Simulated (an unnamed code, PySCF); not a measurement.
# How long does CAM-B3LYP take for C3H10GeN2?

C3H10GeN2 (SMILES C=[N][GeH2][N](C)C) has 16 atoms, and is taken here as neutral and with spin multiplicity 1. A TDDFT calculation at the CAM-B3LYP/def2-SVPD level (218 basis functions) took 31 s in PySCF, on 1 thread of an AMD EPYC 9B14.

Neighbour distances: Ge–N 1.83 to 1.85 Å, C–N 1.25 to 1.45 Å, Ge–H 1.50 to 1.51 Å, C–H 1.09 to 1.10 Å. Single points, computed with the unnamed code. Each run used 4 threads of an Arm Neoverse V1.

| Method | Basis | Energy (hartree) | Notes |
| --- | --- | --- | --- |
| r²SCAN-D4 | def2-SVP (152 functions) | −2306.23161 | no search from other starts |
| HF | STO-3G (53 functions) | −2277.26573 |  |

Another geometry was used too. Neighbour distances: Ge–N 1.83 to 1.86 Å, C–N 1.26 to 1.44 Å, Ge–H 1.55 Å, C–H 1.10 to 1.11 Å. TDDFT calculation with polarisability, computed with PySCF 2.14.0 (with in-house routines). Settings: def2-SVPD (218 functions); density fitting; continuum solvent, chloroform. CAM-B3LYP (6 singlets) took 31 s on 1 thread of an AMD EPYC 9B14. Result: lowest singlet excitation 4.27 eV, HOMO–LUMO gap 8.02 eV.

The r²SCAN-D4/def2-SVP run was launched with `dft run input.yaml --threads 4 --pin off --max-ram 7830MiB --events-out events.jsonl --progress --plain --runs-dir runs`.

Times are wall-clock times, each measured once on a host shared with other jobs, which makes it rough. The unnamed code was a development build of December 2026. The results hold for the settings shown, and need not be converged.
